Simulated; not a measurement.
# How long does r²SCAN take for Yb2LaIr3Si?

The system is a crystal of composition Yb2LaIr3Si. A run at the r²SCAN level (7 atoms, 8×8×6 k mesh) finished in 2.1 min, on 1 thread of an Intel Xeon 6975P-C (Granite Rapids). Every run below took under five minutes.

Cell: 7 atoms, space group Cmm2, edges of 5.472, 5.472 and 5.782 Å, angles of 90°, 90° and 123.1°, 20.72 Å³ per atom. Single points with forces and stress, computed with an electronic-structure code. Settings: an 8×8×6 k mesh; no spin polarisation. Each one ran with 1 thread of an Intel Xeon 6975P-C (Granite Rapids).

| Method | Basis | Gap (eV) | Pressure (GPa) | Largest force (eV/Å) | Wall time | Notes |
| --- | --- | --- | --- | --- | --- | --- |
| PBE | PAW, 420 eV | none | 0.0 | 0.004 | 4.3 min | also bands on a path, DOS, Bader charges, populations and fields on a grid |
| r²SCAN | PAW, 500 eV | none | −2.2 | 0.170 | 2.1 min |  |

No ratio is drawn from the two times, since the runs differ in settings.

The r²SCAN run was launched with `dft run input.yaml --threads 1 --pin off --max-ram 2560MiB --backend cpu --events-out ev --progress --plain --runs-dir out`.

Times are wall-clock times, each measured once on a shared host, where other jobs can slow it. The program was a development build of December 2026, and later builds may differ in speed. Results belong to these settings; their convergence is not shown here.
